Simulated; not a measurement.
# The cost of calculations on Ba2CuO2Cl

The system is a crystal of composition Ba2CuO2Cl. A run at the HSE06 level (6 atoms, 4×4×4 k mesh) took 49 s, on one NVIDIA H100 GPU and 2 threads of an AMD EPYC 7R13 (Zen 3). Every run below took under five minutes.

Cell: 6 atoms, space group R-3m, edges of 9.778 Å, angles of 25.3°, 25.04 Å³ per atom. Single points with forces and stress, computed with an electronic-structure code. Settings: no spin polarisation.

| Method | Basis | k mesh | Gap (eV) | Pressure (GPa) | Largest force (eV/Å) | Wall time | Hardware | Notes |
| --- | --- | --- | --- | --- | --- | --- | --- | --- |
| PBE | PAW, 420 eV | 8×8×8 | 2.32 | 1.2 | 0.310 | 14 s | 2 threads, Arm Neoverse V2 | also bands on a path |
| r²SCAN | PAW, 500 eV | 6×6×6 | 2.59 | 0.0 | 0.001 | 13 s | 2 threads, Arm Neoverse V2 |  |
| HSE06 | PAW, 420 eV | 4×4×4 | 3.89 | 0.2 | 0.149 | 49 s | 1 × NVIDIA H100 + 2 threads, AMD EPYC 7R13 (Zen 3) | also bands on a path |

No ratio to PBE is drawn for r²SCAN or HSE06, since the runs differ in hardware or settings.

Starting cell: 6 atoms, space group R-3m, edges of 9.836 Å, angles of 25°, 24.99 Å³ per atom. Relaxations of cell and atoms, computed with an electronic-structure code. Settings: a 6×6×6 k mesh; no spin polarisation.

| Method | Basis | Relaxed volume (Å³/atom) | Gap (eV) | Wall time | Hardware |
| --- | --- | --- | --- | --- | --- |
| PBE | PAW, 420 eV | 25.52 | 2.37 | 2.3 min | 1 thread, Intel Xeon at 2.5 GHz (Skylake/Cascade Lake) |
| r²SCAN | PAW (an earlier set), 500 eV | 25.04 | 2.59 | 84 s | 2 threads, Arm Neoverse V2 |

No ratio is drawn from the two times, since the runs differ in hardware and settings.

The r²SCAN (relaxation) run was launched with `dft run input.yaml --threads 2 --pin off --max-ram 5632MiB --backend cpu --events-out ev --progress --plain --runs-dir out`.

Times are wall-clock times, each measured once on a host shared with other jobs, which makes it rough. Other jobs may have used the GPU too. The program was a development build of December 2026, and later builds may differ in speed. Gaps are read on the k mesh, which can miss the band edges. The results hold for the settings shown, and need not be converged.
